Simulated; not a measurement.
# What SVWN5 and PBE-QIDH cost for TiSi2H8O10

TiSi2H8O10 has 21 atoms, and is taken here with a charge of +1 and with spin multiplicity 2. A run at the PBE-QIDH/pcseg-2 level (536 basis functions) finished in 14 s, on one NVIDIA H100 GPU and 11 threads of an AMD EPYC 7R13 (Zen 3). Every run below took under a minute.

Neighbour distances: Ti–Si 3.20 to 3.25 Å, Ti–O 1.78 to 1.83 Å, Si–O 1.61 to 1.65 Å, O–H 0.96 to 0.97 Å. Single points, computed with an electronic-structure code. Settings: ANO-RCC-VTZP (539 functions). Hardware for each run: one NVIDIA H100 GPU and 11 threads of an AMD EPYC 7R13 (Zen 3).

| Method | Energy (hartree) | Wall time | Notes |
| --- | --- | --- | --- |
| SVWN5 | −2182.68597 | 33 s | restricted open-shell; also forces |
| B3LYP5 | −2191.88541 | 28 s | unrestricted; scalar-relativistic |

No ratio is drawn from the two times, since the runs differ in settings.

Another geometry was used too. Neighbour distances: Ti–Si 3.18 to 3.20 Å, Ti–O 1.74 to 1.86 Å, Si–O 1.50 to 1.76 Å, O–H 0.92 to 1.04 Å. The geometry need not be a minimum. Single point, run with an electronic-structure code. Settings: pcseg-2 (536 functions); unrestricted. PBE-QIDH (25 frozen orbitals) took 14 s on one NVIDIA H100 GPU and 11 threads of an AMD EPYC 7R13 (Zen 3). Result: energy −2184.48627 hartree.

The PBE-QIDH/pcseg-2 run was launched with `dft run in.yaml --threads 11 --pin off --events-out ev --progress --plain --max-ram 174080MiB --backend cuda --devices 0, --max-vram 75GiB`.

Each time is the wall time of a single run on a shared host, where other jobs can slow it. The program was a development build of December 2026, and later builds may differ in speed. Unless noted, its times include a search for a lower state from other starts. Results belong to these settings; their convergence is not shown here.
